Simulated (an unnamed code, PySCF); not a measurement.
# The cost of calculations on C4H9F2OS

C4H9F2OS (SMILES C[S+](C)COC(F)F) has 17 atoms, and is taken here with a charge of +1 and with spin multiplicity 1. A run at the CCSD(T)/def2-SVP level (161 basis functions) finished in 85 s in the unnamed code, on 4 threads of an Arm Neoverse V1.

Neighbour distances: C–S 1.80 to 1.87 Å, C–F 1.34 to 1.36 Å, C–O 1.36 to 1.39 Å, C–H 1.09 to 1.10 Å. NMR calculations with field gradients, run with PySCF 2.14.0 (with in-house routines). Settings: density fitting. Hardware for each run: 1 thread of an Arm Neoverse N1.

| Method | Basis | Mean C shielding (ppm) | Mean H shielding (ppm) | HOMO–LUMO gap (eV) | Notes |
| --- | --- | --- | --- | --- | --- |
| KT3 | pcSseg-1 (188 functions) | 119.7 | 27.83 | 6.41 | also fields on a grid |
| B97-2 | STO-3G (53 functions) | 177.4 | 29.62 | 8.26 |  |
| PBE0 | pcSseg-1 (188 functions) | 121.4 | 27.79 | 8.89 | also fields on a grid |

No ratio to KT3/pcSseg-1 is drawn for B97-2/STO-3G or PBE0/pcSseg-1, since the runs differ in settings.

Another geometry was used too. Neighbour distances: C–S 1.82 to 1.90 Å, C–F 1.34 to 1.36 Å, C–O 1.38 to 1.39 Å, C–H 1.10 Å. Single points, run with the unnamed code. Hardware for each run: 4 threads of an Arm Neoverse V1.

| Method | Basis | Energy (hartree) | Correlation energy (hartree) | Wall time | Notes |
| --- | --- | --- | --- | --- | --- |
| MP2 | def2-TZVPP (385 functions) | −829.51210 | −1.58550 | 16 s | 12 frozen orbitals |
| CCSD(T) | def2-SVP (161 functions) | −828.61225 | −1.34652 | 85 s | 12 frozen orbitals |

No cost ratio is given, since the runs differ in settings.

Neighbour distances: C–S 1.80 to 1.87 Å, C–F 1.34 to 1.36 Å, C–O 1.36 to 1.39 Å, C–H 1.09 to 1.10 Å. Single point, run with the unnamed code. Settings: def2-SVP (161 functions); no search from other starts. r²SCAN-D4 took 2.9 s on 4 threads of an Arm Neoverse V1. Result: energy −829.97759 hartree.

The CCSD(T)/def2-SVP run was launched with `dft run input.yaml --threads 4 --pin off --max-ram 7830MiB --events-out events.jsonl --progress --plain --runs-dir runs`.

Each time is the wall time of a single run on a host shared with other jobs, which makes it rough. The times of the unnamed code are those of a development build of December 2026. Unless noted, its times include a search for a lower state from other starts. The results hold for the settings shown, and need not be converged.
